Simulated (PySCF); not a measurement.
Timings for SmNH6: PBE and M06-L

SmNH6 has 8 atoms, and is taken here as neutral and with spin multiplicity 1. A run at the M06-L level (77 basis functions) finished in 16 s in PySCF, on 2 threads of an Intel Xeon at 2.5 GHz (Skylake/Cascade Lake), building on an earlier run. Every run below took under a minute.

Neighbour distances: Sm–N 2.56 Å, Sm–H 2.08 Å, N–H 1.02 Å. Single points with forces, computed with PySCF 2.14.0. Settings: Sm lcecp-1-SVP with ECP51, H def2-SVP, N def2-SVP (77 functions); density fitting; 5 f electrons in the core, outside the multiplicity; started from an earlier run. Hardware for each run: 2 threads of an Intel Xeon at 2.5 GHz (Skylake/Cascade Lake).

Method  Energy (hartree)  HOMO–LUMO gap (eV)  Dipole (D)  Wall time
PBE     −92.90719         3.50                5.70        12 s
M06-L   −92.97765         4.36                5.60        16 s

No cost ratio is given, because of a start from an earlier run.

The M06-L run was launched with:
    OMP_NUM_THREADS=2 python run.py

Each time is the wall time of a single run on a shared host, where other jobs can slow it. Results belong to these settings; their convergence is not shown here.
